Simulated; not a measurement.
Si8H6 at 4 levels of theory: results, times and hardware

Si8H6 has 14 atoms, and is taken here with a charge of +1 and with spin multiplicity 2. A run at the CCSD(T)/def2-SVP level (174 basis functions) took 2.7 min, on 4 threads of an Arm Neoverse V1, building on an earlier run.

Neighbour distances: Si–Si 2.25 to 2.66 Å, Si–H 1.51 Å. Single points, computed with an electronic-structure code. Settings: unrestricted; no search from other starts. Each one ran with 4 threads of an Arm Neoverse V1.

Method        Basis                      Energy (hartree)  Correlation energy (hartree)  Wall time  Notes
PBE-D4        def2-TZVP (332 functions)  −2318.14695       –                             22 s       started from an earlier run
CAM-B3LYP-D4  def2-TZVP (332 functions)  −2319.28125       –                             71 s       started from an earlier run
PBE0-D4       def2-TZVP (332 functions)  −2318.33976       –                             90 s
CCSD(T)       def2-SVP (174 functions)   −2314.68553       −0.86333                      2.7 min    40 frozen orbitals; started from an earlier run

No ratio to PBE-D4/def2-TZVP is drawn for CAM-B3LYP-D4/def2-TZVP, PBE0-D4/def2-TZVP or CCSD(T)/def2-SVP, because of different settings or a start from an earlier run.

The CCSD(T)/def2-SVP run was launched with:
    dft run in.yaml --threads 4 --pin off --events-out ev --progress --plain --max-ram 8704MiB

Times are wall-clock times, each measured once on a shared host, where other jobs can slow it. The times of the program are those of a development build of December 2026. The results hold for the settings shown, and need not be converged.
